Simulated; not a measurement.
Hg2Cl4 at 8 levels of theory: results, times and hardware

Hg2Cl4 has 6 atoms, and is taken here with a charge of +1 and with spin multiplicity 2. A run at the CCSD(T)/def2-SVP level (136 basis functions) took 4.8 min, on 4 threads of an Arm Neoverse V1, building on an earlier run. Every run below took under five minutes.

Neighbour distances: Hg–Cl 2.25 to 2.65 Å. Single points, run with an electronic-structure code. Settings: unrestricted; no search from other starts; core potential; started from an earlier run. Each one ran with 4 threads of an Arm Neoverse V1.

Method      Basis                      Energy (hartree)  Correlation energy (hartree)  Wall time  Notes
PBE-D4      def2-TZVP (234 functions)  −2146.92791       –                             8.0 s      also forces
r²SCAN-D4   def2-TZVP (234 functions)  −2147.60985       –                             21 s
HF          def2-TZVP (234 functions)  −2142.88242       –                             10 s
PBE0-D4     def2-TZVP (234 functions)  −2146.98557       –                             15 s
r²SCAN0-D4  def2-TZVP (234 functions)  −2147.47332       –                             26 s
r²SCANh-D4  def2-TZVP (234 functions)  −2147.55411       –                             31 s
MP2         def2-TZVP (234 functions)  −2144.46572       −1.58330                      14 s       20 frozen orbitals
CCSD(T)     def2-SVP (136 functions)   −2143.49232       −1.25967                      4.8 min    20 frozen orbitals

No ratio to PBE-D4/def2-TZVP is drawn for the higher levels, since the runs differ in settings.

The CCSD(T)/def2-SVP run was launched with:
    dft run in.yaml --threads 4 --pin off --events-out ev --progress --plain --max-ram 8704MiB

Times are wall-clock times, each measured once on a host shared with other jobs, which makes it rough. The program was a development build of December 2026, and later builds may differ in speed. The results hold for the settings shown, and need not be converged.
